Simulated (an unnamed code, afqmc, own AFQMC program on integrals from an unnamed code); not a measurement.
# What PBE cost for ZrF

ZrF has 2 atoms, and is taken here with a charge of +1 and with spin multiplicity 5, which need not be its ground state.

Neighbour distances: Zr–F 1.82 Å. Single points, computed with the unnamed code. Settings: core potential.

| Method | Basis | Energy (hartree) | Correlation energy (hartree) | Wall time | Hardware | Notes |
| --- | --- | --- | --- | --- | --- | --- |
| PBE | def2-SVP (45 functions) | −146.13281 | – | 2.0 min | 1 thread, Arm Neoverse V1 | unrestricted |
| B97M-V | def2-SVP (45 functions) | −146.19739 | – | 2.7 min | 1 thread, Arm Neoverse V1 | unrestricted |
| r²SCAN | def2-SVP (45 functions) | −146.21005 | – | 1.7 min | 1 thread, Arm Neoverse V1 | unrestricted |
| HF | def2-SVP (45 functions) | −145.42955 | – | 3.9 s | 1 thread, Arm Neoverse V1 | unrestricted |
| B3LYP | def2-SVP (45 functions) | −146.23773 | – | 49 s | 1 thread, Arm Neoverse V1 | unrestricted |
| PBE0 | def2-SVP (45 functions) | −146.12464 | – | 31 s | 1 thread, Arm Neoverse V1 | unrestricted |
| ωB97M-V | def2-SVP (45 functions) | −146.11608 | – | 81 s | 1 thread, Arm Neoverse V1 | unrestricted |
| B2PLYP | def2-SVP (45 functions) | −145.99545 | – | 54 s | 1 thread, Arm Neoverse V1 | 5 frozen orbitals; unrestricted |
| MP2 | def2-SVP (45 functions) | −145.58211 | −0.15999 | 2.2 s | 1 thread, Arm Neoverse V1 | 5 frozen orbitals; restricted open-shell; no search from other starts; also forces |
| RPA@PBE | def2-SVP (45 functions) | −145.71764 | −0.30484 | 55 s | 1 thread, Arm Neoverse V1 | 5 frozen orbitals; unrestricted |
| CCSD(T) | def2-SVP (45 functions) | −145.60316 | −0.17361 | 42 s | 1 thread, Arm Neoverse V1 | 5 frozen orbitals; unrestricted |
| CCSD(T) | def2-QZVPP (138 functions) | −145.84504 | −0.26330 | 83 s | 1 × NVIDIA H100 + 2 threads, AMD EPYC 7R13 (Zen 3) | 5 frozen orbitals; unrestricted |
| CCSDT | def2-SVP (45 functions) | −145.60114 | −0.17902 | 2.5 min | 1 thread, Arm Neoverse V1 | 5 frozen orbitals; restricted open-shell |
| CCSDT(Q) | def2-SVP (45 functions) | −145.60421 | −0.17466 | 2.1 min | 1 thread, Arm Neoverse V1 | 5 frozen orbitals; unrestricted |

No ratio to PBE/def2-SVP is drawn for the higher levels, because of different hardware or settings or searches for a lower state. CCSDT(Q)/def2-SVP lies 1.05 millihartree below CCSD(T)/def2-SVP. The T1 diagnostic reaches 0.049, so coupled cluster is less dependable here than usual.

Another geometry was used too. Neighbour distances: Zr–F 1.89 Å. Single point, computed with afqmc (an in-house AFQMC program). Settings: def2-TZVP (71 functions); unrestricted; 10 correlated electrons; integrals made beforehand; AFQMC/HF (phaseless, with the HF trial state; statistical error 0.67 millihartree). Result: energy −145.83016 hartree.

The AFQMC/HF/def2-TZVP run was launched with `afqmc ham --method phaseless --trial hf --walkers 3800 --populations 20 --least-time 40 --time-step 0.005 --steps-per-block 20 --equilibration-blocks 160 --max-blocks 4000 --target-error 0.0009500000000000001 --factor-cut 1e-05 --start spin_pure --seed 8202 --taylor-order 6`.

Each time is the wall time of a single run on a host shared with other jobs, which makes it rough. Other jobs may have used the GPU too. The unnamed code was a development build of December 2026, and later builds may differ in speed. Unless noted, its times include a search for a lower state from other starts. Results belong to these settings; their convergence is not shown here.
